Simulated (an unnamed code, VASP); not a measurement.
# TiSi64: results and run times by method

The system is a supercell of composition TiSi64 with a charge of +1 per cell. A run at the HSE06 level (65 atoms, 1×1×1 shifted k mesh) needed 25 s in the unnamed code, on one NVIDIA GB200 GPU and 8 threads of an Arm Neoverse V2.

Cell: 65 atoms, edges of 10.866 Å, angles of 90°, 19.74 Å³ per atom. Single point with forces, populations and analysis of states, run with the unnamed code. Settings: plane waves to 420 eV with PAW; a 1×1×1 shifted k mesh; spin-polarised; symmetry off. HSE06 took 25 s on one NVIDIA GB200 GPU and 8 threads of an Arm Neoverse V2. Result: largest force 0.110 eV/Å.

At one k point in this cell, the results of HSE06 may be off.

Cell: 65 atoms, edges of 10.866 Å, angles of 90°, 19.74 Å³ per atom. Its atoms' positions may differ from those above. Single point with forces, stress and populations, run with VASP 6.6.1. Settings: plane waves to 400 eV with PAW (Si, Ti_sv); a 1×1×1 shifted k mesh; spin-polarised; symmetry off; total moment held. PBEsol result: largest force 0.149 eV/Å, net moment 1.00 μB.

The HSE06 run was launched with `dft run in.yaml --threads 8 --pin off --max-ram 118750MiB --runs-dir r --events-out ev --progress --plain --backend cuda --devices 0, --max-vram 170GiB`.

Times are wall-clock times, each measured once on a host shared with other jobs, which makes it rough. Other jobs may have used the GPU too. The times of the unnamed code are those of a development build of December 2026. With spin, its times can include a search for a lower state. The results hold for the settings shown, and need not be converged.
